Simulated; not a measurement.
NaTa2Cu2P3 at 2 levels of theory: results, times and hardware

The system is a crystal of composition NaTa2Cu2P3. A run at the r²SCAN level (8 atoms, 8×8×4 k mesh) needed 89 s, on 1 thread of an Arm Neoverse V2. Every run below took under five minutes.

Cell: 8 atoms, space group P-4m2, edges of 3.970, 3.970 and 9.128 Å, angles of 90°, 17.98 Å³ per atom. Single points with forces and stress, computed with an electronic-structure code. Settings: no spin polarisation. Hardware for each run: 1 thread of an Arm Neoverse V2.

Method  Basis        k mesh  Gap (eV)  Pressure (GPa)  Largest force (eV/Å)  Wall time
PBE     PAW, 420 eV  6×6×4   none      0.1             0.087                 25 s
r²SCAN  PAW, 500 eV  8×8×4   none      −2.3            0.358                 89 s

No ratio is drawn from the two times, since the runs differ in settings.

The r²SCAN run was launched with:
    dft run input.yaml --threads 1 --pin off --max-ram 2560MiB --backend cpu --events-out ev --progress --plain --runs-dir out

Times are wall-clock times, each measured once on a host shared with other jobs, which makes it rough. The program was a development build of December 2026, and later builds may differ in speed. Results belong to these settings; their convergence is not shown here.
